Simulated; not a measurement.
# C7H8OSi: results and run times by method

C7H8OSi (SMILES C1=CC2C=CO[SiH]2C=C1) has 17 atoms, and is taken here as neutral and with spin multiplicity 1. A run at the CCSD(T)/def2-SVP level (170 basis functions) needed 1.9 min, on 2 threads of an Intel Xeon Platinum 8259CL (Cascade Lake). Every run below took under five minutes.

Neighbour distances include: Si–O 1.72 Å, Si–C 1.85 to 1.91 Å, C–O 1.37 Å, C–C 1.34 to 1.53 Å. Single points, run with an electronic-structure code. Each one ran with 2 threads of an Intel Xeon Platinum 8259CL (Cascade Lake).

| Method | Basis | Energy (hartree) | Correlation energy (hartree) | HOMO–LUMO gap (eV) | Dipole (D) | Wall time | Notes |
| --- | --- | --- | --- | --- | --- | --- | --- |
| PBE0 | def2-SVPD (251 functions) | −635.41067 | – | 4.77 | 1.56 | 21 s | also forces |
| MP2 | def2-TZVPP (402 functions) | −635.11047 | −1.45041 | – | – | 38 s | 13 frozen orbitals |
| CCSD(T) | def2-SVP (170 functions) | −634.46550 | −1.29896 | – | – | 1.9 min | 13 frozen orbitals |

No ratio to PBE0/def2-SVPD is drawn for MP2/def2-TZVPP or CCSD(T)/def2-SVP, since the runs differ in settings.

Another geometry was used too. Neighbour distances include: Si–O 1.66 Å, Si–C 1.87 to 1.91 Å, C–O 1.37 Å, C–C 1.32 to 1.51 Å. Single point, run with an electronic-structure code. Settings: def2-SVP (170 functions); no search from other starts. r²SCAN-D4 took 6.9 s on 2 threads of an Intel Xeon Platinum 8259CL (Cascade Lake). Result: energy −635.68714 hartree.

The CCSD(T)/def2-SVP run was launched with `dft run input.yaml --threads 2 --pin off --max-ram 5220MiB --events-out events.jsonl --progress --plain --runs-dir runs`.

Each time is the wall time of a single run on a host shared with other jobs, which makes it rough. The program was a development build of December 2026, and later builds may differ in speed. Unless noted, its times include a search for a lower state from other starts. Results belong to these settings; their convergence is not shown here.
